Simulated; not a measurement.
# What PBE and CCSD(T) cost for CH4BLi

CH4BLi has 7 atoms, and is taken here as neutral and with spin multiplicity 1. A run at the CCSD(T)/def2-TZVPP level (137 basis functions) took 9.5 s, on 2 threads of an Intel Xeon Platinum 8488C (Sapphire Rapids). Every run below took under ten seconds.

Neighbour distances include: B–C 1.60 Å, Li–C 2.06 Å, Li–B 2.24 Å, C–H 1.09 to 1.16 Å. Single points, run with an electronic-structure code. Settings: def2-TZVPP (137 functions). Each run used 2 threads of an Intel Xeon Platinum 8488C (Sapphire Rapids).

| Method | Energy (hartree) | Correlation energy (hartree) | HOMO–LUMO gap (eV) | Wall time | Notes |
| --- | --- | --- | --- | --- | --- |
| PBE-D4 | −72.65833 | – | – | 1.7 s |  |
| r²SCAN-D4 | −72.73212 | – | – | 3.1 s |  |
| B3LYP-D4 | −72.80731 | – | – | 1.2 s |  |
| PBE0-D4 | −72.67458 | – | 2.05 | 1.2 s |  |
| ωB97M-V | −72.72863 | – | – | 3.6 s |  |
| CCSD(T) | −72.60482 | −0.38195 | – | 9.5 s | 2 frozen orbitals |

On like hardware and at like settings, r²SCAN-D4 took about 1.8 times as long as PBE-D4, ωB97M-V about 2.1 times and CCSD(T) about 5.6 times.

The CCSD(T) run was launched with `dft run in.yaml --threads 2 --pin off --events-out ev --progress --plain --max-ram 4352MiB`.

Times are wall-clock times, each measured once on a shared host, where other jobs can slow it. The program was a development build of December 2026, and later builds may differ in speed. Unless noted, its times include a search for a lower state from other starts. Results belong to these settings; their convergence is not shown here.
